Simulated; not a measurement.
# Timings for Ge5SiH14: PBE, PBE0 and more

Ge5SiH14 has 20 atoms, and is taken here as neutral and with spin multiplicity 3, which need not be its ground state. A run at the PBE0-D4/def2-TZVP level (361 basis functions) took 2.4 min, on 4 threads of an Arm Neoverse V1. Every run below took under five minutes.

Neighbour distances: Ge–Ge 2.44 Å, Ge–Si 2.40 Å, Ge–H 1.55 to 1.56 Å, Si–H 1.51 Å. Single points, computed with an electronic-structure code. Settings: def2-TZVP (361 functions); unrestricted; no search from other starts. Each one ran with 4 threads of an Arm Neoverse V1.

| Method | Energy (hartree) | Wall time | Notes |
| --- | --- | --- | --- |
| PBE-D4 | −10681.03435 | 62 s | started from an earlier run |
| r²SCAN-D4 | −10682.69477 | 2.3 min | started from an earlier run |
| PBE0-D4 | −10681.33785 | 2.4 min |  |

No ratio to PBE-D4 is drawn for r²SCAN-D4 or PBE0-D4, because of different settings or a start from an earlier run.

The PBE0-D4 run was launched with `dft run in.yaml --threads 4 --pin off --events-out ev --progress --plain --max-ram 6963MiB`.

Times are wall-clock times, each measured once on a shared host, where other jobs can slow it. The program was a development build of December 2026, and later builds may differ in speed. Results belong to these settings; their convergence is not shown here.
